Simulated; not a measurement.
# Na3PSe3: results and run times by method

The system is a crystal of composition Na3PSe3. A run at the r²SCAN level (7 atoms, 6×6×6 k mesh) finished in 1.9 min, on 1 thread of an Arm Neoverse V2.

Starting cell: 7 atoms, space group Cm, edges of 5.952, 5.952 and 5.783 Å, angles of 104.1°, 104.1° and 100.7°, 26.57 Å³ per atom. Relaxation of cell and atoms, run with an electronic-structure code. Settings: plane waves to 420 eV with PAW; a 4×4×4 k mesh; no spin polarisation. PBE took 4.4 min on 1 thread of an Arm Neoverse V2. Result: relaxed volume 29.92 Å³/atom, gap 2.02 eV.

Another cell: 7 atoms, space group Cm, edges of 6.677, 6.677 and 5.540 Å, angles of 108.8°, 108.8° and 98°, 30.41 Å³ per atom. Single point with forces and stress, computed with an electronic-structure code. Settings: plane waves to 500 eV with PAW; a 6×6×6 k mesh; no spin polarisation. r²SCAN took 1.9 min on 1 thread of an Arm Neoverse V2. Result: gap 2.35 eV, pressure −0.9 GPa, largest force 0.214 eV/Å.

The r²SCAN run was launched with `dft run input.yaml --threads 1 --pin off --max-ram 2560MiB --backend cpu --events-out ev --progress --plain --runs-dir out`.

Times are wall-clock times, each measured once on a host shared with other jobs, which makes it rough. The times of the program are those of a development build of December 2026. Gaps are read on the k mesh, which can miss the band edges. Results belong to these settings; their convergence is not shown here.
